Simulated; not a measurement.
# Timings for CH5ClSiZn: BLYP, CCSD(T) and more

CH5ClSiZn (SMILES [CH3][Zn][SiH2]Cl) has 9 atoms, and is taken here as neutral and with spin multiplicity 1. A run at the CCSD(T)/def2-TZVPP level (249 basis functions) took 1.7 min, on 4 threads of a virtual AMD Turin. Every run below took under five minutes.

Neighbour distances include: Zn–Si 2.38 Å, Zn–C 1.95 Å, Si–Cl 2.09 Å, Si–H 1.49 Å. Single points, computed with an electronic-structure code. Each one ran with 4 threads of a virtual AMD Turin.

| Method | Basis | Energy (hartree) | Correlation energy (hartree) | HOMO–LUMO gap (eV) | Dipole (D) | Wall time | Notes |
| --- | --- | --- | --- | --- | --- | --- | --- |
| BLYP-D4 | def2-TZVPP (249 functions) | −2570.35120 | – | 3.99 | – | 2.4 s |  |
| revPBE-D4 | def2-TZVPP (249 functions) | −2570.02828 | – | 4.08 | – | 2.3 s |  |
| B97M-V | def2-TZVPP (249 functions) | −2569.73748 | – | 4.40 | – | 7.0 s |  |
| r²SCAN-D4 | def2-TZVPP (249 functions) | −2570.19036 | – | 4.51 | 2.11 | 4.4 s | also forces |
| CAM-B3LYP-D4 | def2-TZVPP (249 functions) | −2570.39747 | – | 7.98 | – | 4.6 s |  |
| HSE06-D4 | def2-TZVPP (249 functions) | −2569.69865 | – | 5.09 | – | 4.2 s |  |
| PBE0-D4 | def2-TZVPP (249 functions) | −2569.71779 | – | 5.85 | – | 3.3 s |  |
| PBE-QIDH | def2-TZVPP (249 functions) | −2569.29038 | – | – | – | 6.0 s | 20 frozen orbitals |
| MP2 | def2-QZVPP (447 functions) | −2568.23888 | −1.08180 | – | – | 20 s | 20 frozen orbitals |
| RPA@PBE | def2-TZVPP (249 functions) | −2568.52316 | −1.50562 | – | – | 4.4 s | 20 frozen orbitals |
| CCSD(T) | def2-TZVPP (249 functions) | −2568.13296 | −1.04072 | – | – | 1.7 min | 20 frozen orbitals |

On like hardware and at like settings, PBE-QIDH/def2-TZVPP took about 2.5 times as long as BLYP-D4/def2-TZVPP, RPA@PBE/def2-TZVPP about 1.8 times and CCSD(T)/def2-TZVPP about 42 times. No ratio to BLYP-D4/def2-TZVPP is drawn for r²SCAN-D4/def2-TZVPP or MP2/def2-QZVPP, since the runs differ in settings.

Times are wall-clock times, each measured once on a host shared with other jobs, which makes it rough. The times of the program are those of a development build of December 2026. Unless noted, its times include a search for a lower state from other starts. The results hold for the settings shown, and need not be converged.
